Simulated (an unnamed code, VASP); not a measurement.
# What HSE06 cost for Ga12Sb8As4

The system is an interface cell of composition Ga12Sb8As4. A run at the HSE06+SOC level (24 atoms, 4×4×1 k mesh) took 2.5 min in the unnamed code, on one NVIDIA GB200 GPU and 8 threads of an Arm Neoverse V2.

Cell: 24 atoms, edges of 4.323, 4.323 and 34.828 Å, angles of 90°. Single point with forces, populations and analysis of states, computed with the unnamed code. Settings: plane waves to 420 eV with PAW; a 4×4×1 k mesh; noncollinear spin. HSE06+SOC took 2.5 min on one NVIDIA GB200 GPU and 8 threads of an Arm Neoverse V2. Result: gap 0.39 eV, largest force 0.031 eV/Å.

Another structure of this composition: 24 atoms, edges of 4.323, 4.323 and 35.093 Å, angles of 90°. Single point with forces and stress, run with VASP 6.6.1. Settings: plane waves to 400 eV with PAW (As, Ga_d, Sb); a 6×6×1 k mesh; no spin polarisation; PBEsol. Result: gap 0.08 eV, largest force 0.052 eV/Å.

The HSE06+SOC run was launched with `dft run in.yaml --threads 8 --pin off --max-ram 118750MiB --runs-dir r --events-out ev --progress --plain --backend cuda --devices 0, --max-vram 170GiB`.

Times are wall-clock times, each measured once on a host shared with other jobs, which makes it rough. Other jobs may have used the GPU too. The unnamed code was a development build of December 2026, and later builds may differ in speed. With spin, its times can include a search for a lower state. Gaps lie between the cell's highest filled and lowest empty level on the k mesh. Results belong to these settings; their convergence is not shown here.
